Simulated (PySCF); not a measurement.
How long does PBE0 take for C2H8BCl2NSi?

C2H8BCl2NSi (SMILES CN(C)[SiH2]B(Cl)Cl) has 15 atoms, and is taken here as neutral and with spin multiplicity 1. An NMR calculation at the PBE0/pcSseg-1 level (180 basis functions) finished in 14 s in PySCF, on 1 thread of an AMD EPYC 9R45 (Zen 5).

Neighbour distances include: B–Cl 1.72 Å, Si–N 1.72 Å, B–Si 1.99 Å, C–N 1.44 Å. NMR calculations with field gradients, computed with PySCF 2.14.0 (with in-house routines). Settings: density fitting. Each one ran with 1 thread of an AMD EPYC 9R45 (Zen 5).

Method     Basis                     Mean C shielding (ppm)  Mean H shielding (ppm)  HOMO–LUMO gap (eV)  Wall time  Notes
OLYP       pcSseg-0 (91 functions)   143.3                   30.10                   1.78                8.2 s      also a triplet excitation
BHandHLYP  pcSseg-1 (180 functions)  144.3                   28.88                   6.51                12 s
PBE0       pcSseg-1 (180 functions)  143.2                   28.57                   4.15                14 s       also a triplet excitation

No ratio to OLYP/pcSseg-0 is drawn for BHandHLYP/pcSseg-1 or PBE0/pcSseg-1, since the runs differ in settings.

Times are wall-clock times, each measured once on a shared host, where other jobs can slow it. The results hold for the settings shown, and need not be converged.
